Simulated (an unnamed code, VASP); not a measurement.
What PBE and HSE06 cost for LuI3

The system is a crystal of composition LuI3.

Cell: 4 atoms, space group Fm-3m, edges of 5.642 Å, angles of 60°, 31.75 Å³ per atom. Single points with forces and stress, run with the unnamed code. Settings: no spin polarisation. Each one ran with 2 threads of an Arm Neoverse V1.

Method  Basis        k mesh  Gap (eV)  Pressure (GPa)  Notes
PBE     PAW, 420 eV  8×8×8   0.87      0.0
r²SCAN  PAW, 500 eV  8×8×8   1.34      0.1             also populations and fields on a grid
HSE06   PAW, 420 eV  4×4×4   1.59      −0.8            also populations and fields on a grid

No ratio to PBE is drawn for r²SCAN or HSE06, since the runs differ in settings.

The cell is the same as above. Single points, computed with VASP 6.6.1. Settings: no spin polarisation.

Method  Basis                k mesh  Gap (eV)  Pressure (GPa)  Wall time  Hardware                      Notes
PBE     PAW (I, Lu), 600 eV  8×8×8   0.88      0.0             2.8 min    1 MPI rank, AMD EPYC (Zen 5)
r²SCAN  PAW (I, Lu), 660 eV  8×8×8   1.35      0.2             8.9 min    1 MPI rank, AMD EPYC (Zen 5)  also fields on a grid
HSE06   PAW (I, Lu), 520 eV  4×4×4   1.57      −0.9            85 min     1 MPI rank, Intel Xeon        also fields on a grid

No ratio to PBE is drawn for r²SCAN or HSE06, since the runs differ in hardware or settings. The times of r²SCAN and HSE06 include a first step with PBE, which took 2.2 min and 36 s.

Starting cell: 4 atoms, space group Fm-3m, edges of 5.526 Å, angles of 60°, 29.84 Å³ per atom. Relaxation of cell and atoms, run with VASP 6.6.1. Settings: plane waves to 660 eV with PAW (I, Lu); a 6×6×6 k mesh; no spin polarisation. r²SCAN+rVV10 took 28 min with 1 MPI rank on an Intel Xeon. Result: relaxed volume 31.30 Å³/atom, gap 1.34 eV.

The time of r²SCAN+rVV10 includes a first relaxation with PBE, which took 3.6 min.

The HSE06 (unnamed code) run was launched with:
    dft run input.yaml --threads 2 --pin off --max-ram 2662MiB --backend cpu --events-out ev --progress --plain --runs-dir out

Each time is the wall time of a single run on a shared host, where other jobs can slow it. The unnamed code was a development build of December 2026. Gaps are read on the k mesh, which can miss the band edges. Results belong to these settings; their convergence is not shown here.
